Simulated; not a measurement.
Timings for C4H6BNO: r²SCAN and PBE0

C4H6BNO (SMILES Bc1cnc(C)o1) has 13 atoms, and is taken here as neutral and with spin multiplicity 3, which need not be its ground state. A run at the PBE0/def2-SVPD level (191 basis functions) needed 11 s, on 2 threads of an Arm Neoverse V2. Every run below took under a minute.

Neighbour distances include: C–O 1.34 to 1.40 Å, C–N 1.31 to 1.37 Å, C–C 1.38 to 1.48 Å, B–C 1.51 Å. Single point, run with an electronic-structure code. Settings: def2-SVPD (191 functions); unrestricted. PBE0 took 11 s on 2 threads of an Arm Neoverse V2. Result: energy −310.15604 hartree.

Another geometry was used too. Neighbour distances include: C–O 1.33 to 1.38 Å, C–N 1.31 to 1.35 Å, C–C 1.38 to 1.48 Å, B–C 1.52 Å. Single point, run with an electronic-structure code. Settings: def2-SVP (128 functions); unrestricted; no search from other starts. r²SCAN-D4 took 6.0 s on 2 threads of an Arm Neoverse V2. Result: energy −310.32215 hartree.

The PBE0/def2-SVPD run was launched with:
    dft run input.yaml --threads 2 --pin off --max-ram 5220MiB --events-out events.jsonl --progress --plain --runs-dir runs

Times are wall-clock times, each measured once on a host shared with other jobs, which makes it rough. The program was a development build of December 2026, and later builds may differ in speed. Unless noted, its times include a search for a lower state from other starts. Results belong to these settings; their convergence is not shown here.
